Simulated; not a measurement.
# How long does CCSD(T) take for C2H6AlFS?

C2H6AlFS has 11 atoms, and is taken here as neutral and with spin multiplicity 1. A run at the CCSD(T)/def2-TZVPP level (261 basis functions) finished in 2.8 min, on 4 threads of an Arm Neoverse V1. Every run below took under five minutes.

Neighbour distances include: Al–S 2.20 Å, Al–F 1.66 Å, C–C 1.34 Å, S–H 1.34 Å. No bond of normal length joins AlH2SF and C2H4, which come within 2.53 Å. Single points, computed with an electronic-structure code. Each run used 4 threads of an Arm Neoverse V1.

| Method | Basis | Energy (hartree) | Correlation energy (hartree) | HOMO–LUMO gap (eV) | Dipole (D) | Wall time | Notes |
| --- | --- | --- | --- | --- | --- | --- | --- |
| PBE-D4 | def2-TZVPP (261 functions) | −819.96579 | – | 3.59 | 3.26 | 2.9 s | also forces |
| r²SCAN-D4 | def2-TZVPP (261 functions) | −820.33715 | – | 4.03 | 3.43 | 6.0 s | also forces |
| PBE0-D4 | def2-TZVPP (261 functions) | −820.03440 | – | 5.74 | – | 3.6 s |  |
| ωB97M-V | def2-TZVPP (261 functions) | −820.37029 | – | 10.01 | 3.53 | 13 s | also forces |
| ωB97X-V | def2-TZVPP (261 functions) | −820.32116 | – | 10.31 | – | 9.0 s |  |
| B2PLYP | def2-TZVPP (261 functions) | −820.10826 | – | – | – | 6.5 s | 13 frozen orbitals |
| MP2 | def2-QZVPP (491 functions) | −819.26075 | −0.91858 | – | – | 23 s | 13 frozen orbitals |
| CCSD(T) | def2-TZVPP (261 functions) | −819.24794 | −0.93294 | – | – | 2.8 min | 13 frozen orbitals |

On like hardware and at like settings, r²SCAN-D4/def2-TZVPP took about 2.1 times as long as PBE-D4/def2-TZVPP, and ωB97M-V/def2-TZVPP about 4.5 times. No ratio to PBE-D4/def2-TZVPP is drawn for the other higher levels, since the runs differ in settings.

The CCSD(T)/def2-TZVPP run was launched with `dft run in.yaml --threads 4 --pin off --events-out ev --progress --plain --max-ram 10444MiB`.

Each time is the wall time of a single run on a shared host, where other jobs can slow it. The program was a development build of December 2026, and later builds may differ in speed. Unless noted, its times include a search for a lower state from other starts. Results belong to these settings; their convergence is not shown here.
